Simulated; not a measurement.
What HF and r²SCAN cost for SiPNH4F

SiPNH4F (SMILES F[P]N[SiH3]) has 8 atoms, and is taken here as neutral and with spin multiplicity 2. A run at the r²SCAN-D4/def2-SVP level (84 basis functions) needed 2.1 s, on 1 thread of an AMD EPYC 9R45 (Zen 5).

Neighbour distances include: P–F 1.64 Å, P–N 1.68 Å, Si–N 1.74 Å, Si–H 1.46 Å. Single points, computed with an electronic-structure code. Settings: unrestricted. Each one ran with 1 thread of an AMD EPYC 9R45 (Zen 5).

Method     Basis                    Energy (hartree)  Wall time  Notes
r²SCAN-D4  def2-SVP (84 functions)  −787.40791        2.1 s      no search from other starts
HF         STO-3G (32 functions)    −776.62536        0.14 s

No cost ratio is given, since the runs differ in settings.

The r²SCAN-D4/def2-SVP run was launched with:
    dft run input.yaml --threads 1 --pin off --max-ram 2610MiB --events-out events.jsonl --progress --plain --runs-dir runs

Each time is the wall time of a single run on a shared host, where other jobs can slow it. The program was a development build of December 2026, and later builds may differ in speed. Unless noted, its times include a search for a lower state from other starts. The results hold for the settings shown, and need not be converged.
